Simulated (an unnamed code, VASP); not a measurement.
# Ga15Sb16 at 3 levels of theory: results, times and hardware

The system is a supercell of composition Ga15Sb16 with a charge of −2 per cell. A run at the PBE0 level (31 atoms, 1×1×1 k mesh) needed 12 min in VASP, on one NVIDIA H100 GPU and 4 MPI ranks on an AMD EPYC 7R13 (Zen 3).

Cell: 31 atoms, edges of 10.622 Å, angles of 109.5°, 29.76 Å³ per atom. Single points with forces, stress and populations, computed with VASP 6.6.1. Settings: plane waves to 400 eV with PAW (Ga_d, Sb); a 1×1×1 k mesh; spin-polarised; total moment held.
- PBE: 8.6 min with 1 MPI rank on an Intel Xeon; largest force 0.029 eV/Å, net moment 1.00 μB
- PBE0 (PRECFOCK = Fast; also fields on a grid): 12 min on one NVIDIA H100 GPU and 4 MPI ranks on an AMD EPYC 7R13 (Zen 3); largest force 0.322 eV/Å, net moment 1.00 μB

No cost ratio is given, since the runs differ in hardware and settings. The time of PBE0 includes a first step with PBE, which took 2.8 min.

Cell: 31 atoms, edges of 10.622 Å, angles of 109.5°, 29.76 Å³ per atom. Its atoms' positions may differ from those above. Single points with forces, run with the unnamed code. Settings: spin-polarised; total moment held. Each run used 8 threads of an Arm Neoverse V1.
- PBE (plane waves to 420 eV with PAW (an earlier set); 2×2×2 shifted mesh): no gap, largest force 0.245 eV/Å, net moment 1.00 μB
- r²SCAN (plane waves to 500 eV with PAW (an earlier set); 1×1×1 shifted mesh): gap 0.14 eV, largest force 0.334 eV/Å, net moment 1.00 μB

Each step of the PBE0 run was launched with `mpirun -np 4 vasp_gam > vasp.out`.

Times are wall-clock times, each measured once on a host shared with other jobs, which makes it rough. Other jobs may have used the GPU too. Gaps lie between the cell's highest filled and lowest empty level on the k mesh. The 1×1×1 mesh is coarse, and a denser one would cost more. Results belong to these settings; their convergence is not shown here.
